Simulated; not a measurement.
How long does HSE06 take for LiSi15C16?

The system is a supercell of composition LiSi15C16. A run at the HSE06 level (32 atoms, 1×1×1 shifted k mesh) finished in 29 s, on 8 threads of an Intel Xeon Platinum 8259CL (Cascade Lake), building on an earlier run. Every run below took under a minute.

Cell: 32 atoms, edges of 6.188, 6.188 and 10.129 Å, angles of 90°, 90° and 120°, 10.50 Å³ per atom. Single points with forces, run with an electronic-structure code. Settings: a 1×1×1 shifted k mesh; spin-polarised; total moment held. Each run used 8 threads of an Intel Xeon Platinum 8259CL (Cascade Lake).

Method  Basis                         Gap (eV)  Largest force (eV/Å)  Net moment (μB)  Wall time  Notes
LDA     PAW (an earlier set), 420 eV  0.31      0.229                 1.00             4.2 s
PBE     PAW (an earlier set), 550 eV  0.47      0.024                 1.00             4.9 s
r²SCAN  PAW (an earlier set), 500 eV  0.95      0.303                 1.00             6.6 s
HSE06   PAW (an earlier set), 420 eV  –         0.447                 –                29 s       started from an earlier run; also populations, field gradients and analysis of states

No ratio to PBE is drawn for r²SCAN or HSE06, since the runs differ in settings. At one k point in this cell, the results of HSE06 may be off.

The HSE06 run was launched with:
    dft run input.yaml --threads 8 --pin off --max-ram 18841MiB --backend cpu --events-out ev --progress --plain --runs-dir out

Each time is the wall time of a single run on a shared host, where other jobs can slow it. The program was a development build of December 2026, and later builds may differ in speed. With spin, its times can include a search for a lower state. Gaps lie between the cell's highest filled and lowest empty level on the k mesh. The 1×1×1 mesh is coarse, and a denser one would cost more. Results belong to these settings; their convergence is not shown here.
